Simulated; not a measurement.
# What BLYP and CCSD(T) cost for AlSi2N2H9

AlSi2N2H9 (SMILES [NH2][Al]([NH2])[SiH2][SiH3]) has 14 atoms, and is taken here as neutral and with spin multiplicity 1. A run at the CCSD(T)/def2-TZVPP level (314 basis functions) took 3.3 min, on 4 threads of an Intel Xeon 6975P-C (Granite Rapids). Every run below took under five minutes.

Neighbour distances include: Si–Si 2.34 Å, Al–Si 2.44 Å, Al–N 1.77 Å, Si–H 1.49 Å. Single points, computed with an electronic-structure code. Each one ran with 4 threads of an Intel Xeon 6975P-C (Granite Rapids).

| Method | Basis | Energy (hartree) | Correlation energy (hartree) | HOMO–LUMO gap (eV) | Dipole (D) | Wall time | Notes |
| --- | --- | --- | --- | --- | --- | --- | --- |
| BLYP-D4 | def2-TZVPP (314 functions) | −936.45785 | – | 4.47 | – | 1.8 s |  |
| revPBE-D4 | def2-TZVPP (314 functions) | −936.30459 | – | 4.45 | – | 1.8 s |  |
| B97M-V | def2-TZVPP (314 functions) | −936.26415 | – | 4.78 | – | 6.0 s |  |
| r²SCAN-D4 | def2-TZVPP (314 functions) | −936.34697 | – | 4.92 | 1.94 | 3.6 s | also forces |
| HSE06-D4 | def2-TZVPP (314 functions) | −935.97941 | – | 5.78 | – | 3.2 s |  |
| LC-ωPBE | def2-TZVPP (314 functions) | −936.15851 | – | 11.42 | – | 2.4 s |  |
| PBE0-D4 | def2-TZVPP (314 functions) | −936.00576 | – | 6.55 | – | 2.9 s |  |
| PBE-QIDH | def2-TZVPP (314 functions) | −935.72257 | – | – | – | 4.8 s | 17 frozen orbitals |
| MP2 | def2-QZVPP (594 functions) | −934.93116 | −0.81895 | – | – | 24 s | 17 frozen orbitals |
| RPA@PBE | def2-TZVPP (314 functions) | −935.36155 | −1.34693 | – | – | 6.0 s | 17 frozen orbitals |
| CCSD(T) | def2-TZVPP (314 functions) | −934.94082 | −0.85956 | – | – | 3.3 min | 17 frozen orbitals |

With matching settings and hardware, PBE-QIDH/def2-TZVPP took about 2.7 times as long as BLYP-D4/def2-TZVPP, RPA@PBE/def2-TZVPP about 3.4 times and CCSD(T)/def2-TZVPP about 110 times. No ratio to BLYP-D4/def2-TZVPP is drawn for r²SCAN-D4/def2-TZVPP or MP2/def2-QZVPP, since the runs differ in settings.

Each time is the wall time of a single run on a host shared with other jobs, which makes it rough. The program was a development build of December 2026, and later builds may differ in speed. Unless noted, its times include a search for a lower state from other starts. The results hold for the settings shown, and need not be converged.
